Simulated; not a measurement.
# Timings for SrSn23O48: PBEsol and HSE06

The system is a supercell of composition SrSn23O48 with a charge of −2 per cell. A run at the HSE06 level (72 atoms, 1×1×1 shifted k mesh) finished in 27 s, on one NVIDIA GB300 GPU and 8 threads of an Arm Neoverse V2.

Cell: 72 atoms, edges of 9.538, 9.538 and 9.636 Å, angles of 90°, 12.18 Å³ per atom. Single point with forces, populations and analysis of states, computed with an electronic-structure code. Settings: plane waves to 420 eV with PAW; a 1×1×1 shifted k mesh; no spin polarisation; symmetry off. HSE06 took 27 s on one NVIDIA GB300 GPU and 8 threads of an Arm Neoverse V2. Result: gap 4.00 eV, largest force 0.433 eV/Å.

Starting cell: 72 atoms, edges of 9.538, 9.538 and 9.636 Å, angles of 90°, 12.18 Å³ per atom. Its atoms' positions may differ from those above. Relaxation of the atoms, computed with an electronic-structure code. Further output: populations. Settings: plane waves to 420 eV with PAW; a 1×1×1 shifted k mesh; no spin polarisation; symmetry off. PBEsol took 6.7 s on one NVIDIA GB300 GPU and 8 threads of an Arm Neoverse V2. Result: gap 2.26 eV.

The HSE06 run was launched with `dft run in.yaml --threads 8 --pin off --max-ram 118750MiB --runs-dir r --events-out ev --progress --plain --backend cuda --devices 0,`.

Times are wall-clock times, each measured once on a shared host, where other jobs can slow it. Other jobs may have used the GPU too. The times of the program are those of a development build of December 2026. Gaps lie between the cell's highest filled and lowest empty level on the k mesh. Results belong to these settings; their convergence is not shown here.
